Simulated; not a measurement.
# How long does r²SCAN take for YbPb?

The system is a crystal of composition YbPb. A relaxation of cell and atoms at the r²SCAN level (2 atoms, 10×10×8 k mesh) finished in 30 s, on 8 threads of an Arm Neoverse V1. Every run below took under a minute.

Starting cell: 2 atoms, space group P4/mmm, edges of 3.537, 3.537 and 4.636 Å, angles of 90°, 29.01 Å³ per atom. Relaxations of cell and atoms, computed with an electronic-structure code. Settings: no spin polarisation.
- PBE (plane waves to 420 eV with PAW; 10×10×8 mesh; also fields on a grid): 13 s on 8 threads of an Arm Neoverse V1; relaxed volume 29.44 Å³/atom, no gap
- PBEsol (plane waves to 420 eV with PAW; 12×12×10 mesh): 31 s on 2 threads of an Arm Neoverse V2; relaxed volume 27.41 Å³/atom, no gap
- r²SCAN (plane waves to 500 eV with PAW; 10×10×8 mesh): 30 s on 8 threads of an Arm Neoverse V1; relaxed volume 28.41 Å³/atom, no gap

No ratio to PBE is drawn for r²SCAN, since the runs differ in settings.

The r²SCAN run was launched with `dft run input.yaml --threads 8 --pin off --max-ram 14336MiB --backend cpu --events-out ev --progress --plain --runs-dir out`.

Each time is the wall time of a single run on a host shared with other jobs, which makes it rough. The times of the program are those of a development build of December 2026. The results hold for the settings shown, and need not be converged.
